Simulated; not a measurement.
# In16As16PH3: results and run times by method

The system is a slab of composition In16As16PH3. A run at the r²SCAN+rVV10 level (36 atoms, 2×2×1 k mesh) finished in 2.9 min, on 8 threads of an AMD EPYC 7R43 (Zen 3). Every run below took under five minutes.

Cell: 36 atoms, edges of 8.567, 12.116 and 21.925 Å, angles of 90°. Single points with forces, computed with an electronic-structure code. Settings: a 2×2×1 k mesh; no spin polarisation. Each run used 8 threads of an AMD EPYC 7R43 (Zen 3).

| Method | Basis | Gap (eV) | Largest force (eV/Å) | Wall time |
| --- | --- | --- | --- | --- |
| LDA | PAW, 420 eV | 0.35 | 1.391 | 23 s |
| PBEsol | PAW, 420 eV | 0.41 | 1.289 | 23 s |
| r²SCAN+rVV10 | PAW, 500 eV | 0.63 | 1.365 | 2.9 min |

No ratio to LDA is drawn for r²SCAN+rVV10, since the runs differ in settings. The forces show that the atoms are well away from equilibrium.

The r²SCAN+rVV10 run was launched with `dft run input.yaml --threads 8 --pin off --max-ram 15360MiB --backend cpu --events-out ev --progress --plain --runs-dir out`.

Each time is the wall time of a single run on a shared host, where other jobs can slow it. The program was a development build of December 2026, and later builds may differ in speed. Gaps lie between the cell's highest filled and lowest empty level on the k mesh. Results belong to these settings; their convergence is not shown here.
